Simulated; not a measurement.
# How long does PBE0 take for SiH2SClF3?

SiH2SClF3 has 8 atoms, and is taken here as neutral and with spin multiplicity 1. A geometry optimisation at the PBE0-D4/def2-SVP level (106 basis functions) needed 39 s, on 2 threads of an Arm Neoverse V1.

Neighbour distances at the start: Si–Cl 2.09 Å, Si–F 1.59 Å, S–H 1.35 to 1.38 Å. No bond of normal length joins SiClF3 and H2S, which come within 2.58 Å. Geometry optimisation, run with an electronic-structure code. Settings: def2-SVP (106 functions). PBE0-D4 took 39 s on 2 threads of an Arm Neoverse V1. Result: energy −1447.55978 hartree, dipole 1.59 D.

Neighbour distances at the start: Si–Cl 2.10 Å, Si–F 1.60 to 1.61 Å, S–H 1.36 to 1.38 Å. No bond of normal length joins SiClF3 and H2S, which come within 2.57 Å. Geometry optimisation, run with an electronic-structure code. Settings: def2-SVP (106 functions). PBE-D4 took 27 s on 2 threads of an Arm Neoverse V1. Result: energy −1447.45946 hartree, dipole 1.35 D.

The PBE0-D4 run was launched with `dft run input.yaml --threads 2 --pin off --max-ram 3072MiB --backend cpu --events-out ev --progress --plain --runs-dir out`.

Each time is the wall time of a single run on a shared host, where other jobs can slow it. The times of the program are those of a development build of December 2026. Unless noted, its times include a search for a lower state from other starts. Results belong to these settings; their convergence is not shown here.
